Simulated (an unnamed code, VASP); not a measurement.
# PtTl2S3 at 2 levels of theory: results, times and hardware

The system is a crystal of composition PtTl2S3. A relaxation of cell and atoms at the r²SCAN+rVV10 level (6 atoms, 6×6×4 k mesh) finished in 65 min in VASP, with 1 MPI rank on an Intel Xeon.

Starting cell: 6 atoms, space group P-4m2, edges of 3.569, 3.569 and 9.545 Å, angles of 90°, 20.26 Å³ per atom. Relaxation of cell and atoms, run with VASP 6.6.1. Settings: plane waves to 550 eV with PAW (Pt, S, Tl_d); a 6×6×4 k mesh; no spin polarisation. r²SCAN+rVV10 took 65 min with 1 MPI rank on an Intel Xeon. Result: relaxed volume 20.80 Å³/atom, no gap.

The time of r²SCAN+rVV10 includes a first relaxation with PBE, which took 18 min.

Starting cell: 6 atoms, space group P1, edges of 3.550, 3.536 and 9.496 Å, angles of 90.7°, 89.1° and 89.9°, 19.86 Å³ per atom. Relaxation of cell and atoms, computed with the unnamed code. Settings: plane waves to 420 eV with PAW; a 6×6×2 k mesh; no spin polarisation; PBEsol. Result: relaxed volume 20.83 Å³/atom, no gap.

Each step of the r²SCAN+rVV10 run was launched with `mpirun -np 1 vasp_std > vasp.out`.

Times are wall-clock times, each measured once on a host shared with other jobs, which makes it rough. Results belong to these settings; their convergence is not shown here.
